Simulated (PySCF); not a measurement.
The cost of calculations on CuAsH3I

CuAsH3I has 6 atoms, and is taken here with a charge of −1 and with spin multiplicity 2. A run at the B3LYP-D3(BJ)/ma-def2-SVP level (116 basis functions) took 86 s in PySCF, on 1 thread of an Intel Xeon Platinum 8175M (Skylake). Every run below took under five minutes.

Neighbour distances: Cu–I 2.40 Å, Cu–As 2.27 Å, As–H 1.53 Å. Single points, computed with PySCF 2.14.0 (with in-house routines). Settings: ma-def2-SVP (116 functions); unrestricted; density fitting; core potential. Each one ran with 1 thread of an Intel Xeon Platinum 8175M (Skylake).

Method        Energy (hartree)  Wall time
B3LYP-D3(BJ)  −4175.66530       86 s
ωB97X-D3(BJ)  −4175.46986       86 s

The highest filled level lies above zero in at least one run, where the extra charge is then held only by the finite basis.

Times are wall-clock times, each measured once on a host shared with other jobs, which makes it rough. The results hold for the settings shown, and need not be converged.
